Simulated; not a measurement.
# CuHBr at 6 levels of theory: results, times and hardware

CuHBr (SMILES Br.[Cu+]) has 3 atoms, and is taken here with a charge of +1 and with spin multiplicity 1. A run at the CCSD(T)/def2-TZVPPD level (141 basis functions) needed 19 s, on 2 threads of an Arm Neoverse N1. Every run below took under a minute.

Neighbour distances: Br–H 1.43 Å. No bond of normal length joins Cu and HBr, which come within 4.65 Å. Single points, computed with an electronic-structure code. Settings: def2-TZVPPD (141 functions). Each one ran with 2 threads of an Arm Neoverse N1.
- PBE-D4: 3.6 s; energy −4214.32541 hartree
- r²SCAN-D4: 15 s; energy −4214.92256 hartree
- B3LYP-D4: 4.6 s; energy −4215.04551 hartree
- PBE0-D4: 3.8 s; energy −4214.42539 hartree, HOMO–LUMO gap 2.09 eV
- ωB97M-V: 13 s; energy −4214.73482 hartree
- CCSD(T) (18 frozen orbitals): 19 s; energy −4212.40772 hartree, correlation energy −0.71394 hartree

At the same numerical settings on the same kind of machine, r²SCAN-D4 took about 4.0 times as long as PBE-D4, ωB97M-V about 3.6 times and CCSD(T) about 5.1 times.

The CCSD(T) run was launched with `dft run in.yaml --threads 2 --pin off --events-out ev --progress --plain --max-ram 5222MiB`.

Each time is the wall time of a single run on a host shared with other jobs, which makes it rough. The program was a development build of December 2026, and later builds may differ in speed. Unless noted, its times include a search for a lower state from other starts. The results hold for the settings shown, and need not be converged.
